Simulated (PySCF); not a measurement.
# Cs2H4O3 at 4 levels of theory: results, times and hardware

Cs2H4O3 has 9 atoms, and is taken here as neutral and with spin multiplicity 1. A run at the CAM-B3LYP level (110 basis functions) needed 7.0 s in PySCF, on 2 threads of an Arm Neoverse V1, building on an earlier run. Every run below took under a minute.

Neighbour distances: Cs–Cs 5.03 Å, Cs–O 2.52 to 3.32 Å, O–H 0.98 Å. Single points with forces, run with PySCF 2.14.0. Settings: Cs def2-SVP with ECP46, O def2-SVP, H def2-SVP (110 functions); density fitting; started from an earlier run. Hardware for each run: 2 threads of an Arm Neoverse V1.
- revPBE: 6.2 s; energy −268.18481 hartree, HOMO–LUMO gap 0.53 eV
- r²SCAN: 10 s; energy −268.08562 hartree, HOMO–LUMO gap 0.68 eV
- HF: 2.1 s; energy −266.37114 hartree, HOMO–LUMO gap 5.09 eV
- CAM-B3LYP: 7.0 s; energy −268.03797 hartree, HOMO–LUMO gap 3.15 eV

No ratio to revPBE is drawn for r²SCAN or CAM-B3LYP, because of a start from an earlier run.

The CAM-B3LYP run was launched with `OMP_NUM_THREADS=2 python run.py`.

Times are wall-clock times, each measured once on a host shared with other jobs, which makes it rough. The results hold for the settings shown, and need not be converged.
